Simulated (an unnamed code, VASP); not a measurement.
# Cu2SiSe3: PBEsol and r²SCAN

The system is a crystal of composition Cu2SiSe3. A relaxation of cell and atoms at the r²SCAN+rVV10 level (6 atoms, 12×12×4 k mesh) finished in 2.6 min in the unnamed code, on 2 threads of an Arm Neoverse V2.

Starting cell: 6 atoms, space group P-3m1, edges of 3.612, 3.612 and 8.924 Å, angles of 90°, 90° and 120°, 16.81 Å³ per atom. Relaxation of cell and atoms, run with the unnamed code. Settings: plane waves to 500 eV with PAW; a 12×12×4 k mesh; no spin polarisation. r²SCAN+rVV10 took 2.6 min on 2 threads of an Arm Neoverse V2. Result: relaxed volume 17.16 Å³/atom, no gap.

The cell is the same as at the start above. Single point with forces and stress, run with VASP 6.6.1. Settings: plane waves to 600 eV with PAW (Cu, Se, Si); a 6×6×2 k mesh; no spin polarisation; PBEsol. Result: no gap, pressure 0.3 GPa, largest force 0.008 eV/Å.

The r²SCAN+rVV10 run was launched with `dft run input.yaml --threads 2 --pin off --max-ram 2211MiB --backend cpu --events-out ev --progress --plain --runs-dir out`.

Each time is the wall time of a single run on a shared host, where other jobs can slow it. The unnamed code was a development build of December 2026, and later builds may differ in speed. Results belong to these settings; their convergence is not shown here.
